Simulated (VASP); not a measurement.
# The cost of calculations on MgZn7O8

The system is a periodic cell of composition MgZn7O8. A run at the HSE06 level (64 atoms, 1×1×1 k mesh) took 7.0 min in VASP, on one NVIDIA H100 GPU and 1 MPI rank on an AMD EPYC 7R13 (Zen 3).

Cell: 64 atoms, space group C2/m, edges of 8.518 Å, angles of 90°, 9.66 Å³ per atom. Single points with forces and stress, computed with VASP 6.6.1. Settings: no spin polarisation.
- PBEsol (plane waves to 700 eV with PAW (Mg, O, Zn); 1×1×1 shifted mesh; symmetry off): 13 min with 1 MPI rank on an Intel Xeon Platinum 8488C (Sapphire Rapids); gap 2.51 eV, pressure 0.8 GPa, largest force 0.084 eV/Å
- r²SCAN (plane waves to 520 eV with PAW (Mg, O, Zn); 1×1×1 mesh; also fields on a grid): 12 min with 1 MPI rank on an Intel Xeon Platinum 8375C (Ice Lake); gap 1.85 eV, pressure 1.5 GPa, largest force 0.194 eV/Å
- HSE06 (plane waves to 520 eV with PAW (Mg, O, Zn); 1×1×1 mesh; PRECFOCK = Fast): 7.0 min on one NVIDIA H100 GPU and 1 MPI rank on an AMD EPYC 7R13 (Zen 3); gap 3.02 eV, pressure 2.2 GPa, largest force 0.186 eV/Å

No ratio to PBEsol is drawn for r²SCAN or HSE06, since the runs differ in hardware and settings. The times of r²SCAN and HSE06 include a first step with PBE, which took 3.7 min and 62 s.

Each step of the HSE06 run was launched with `mpirun -np 1 vasp_gam > vasp.out`.

Times are wall-clock times, each measured once on a shared host, where other jobs can slow it. Other jobs may have used the GPU too. Gaps are read on the k mesh, which can miss the band edges. The 1×1×1 mesh is coarse, and a denser one would cost more. Results belong to these settings; their convergence is not shown here.
